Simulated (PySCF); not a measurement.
[The picture that belongs here is missing.]

Figure. H4O2, SMILES `O.O`. Non-covalent interaction surfaces between the fragments (reduced density gradient s = 0.5, coloured by sign(λ₂)ρ in a.u.). Fragment A: H2O (atoms 1–3); fragment B: H2O.

Level of theory: PBE0/def2-TZVP (PySCF), at a geometry from GFN2-xTB.

Cartesian coordinates (Å):

```
O1       1.4635    0.0026   -0.1204
H2       1.9134   -0.0162    0.7255
H3       0.5149   -0.0011    0.0770
O4      -1.3625   -0.0023    0.1178
H5      -1.6181   -0.7655   -0.4053
H6      -1.6180    0.7801   -0.3766
```

### Interpret the surfaces between the fragments.

Bond critical points between the fragments: H3···O4, hydrogen bond, 1.88 Å, ρ = 0.029 a.u. The strongest appears blue (attractive, sign(λ₂)ρ well below zero).

### How strongly are they bound?

The counterpoise-corrected interaction energy of the frozen fragments is −5.3 kcal/mol without dispersion correction and −5.7 kcal/mol with D3(BJ).
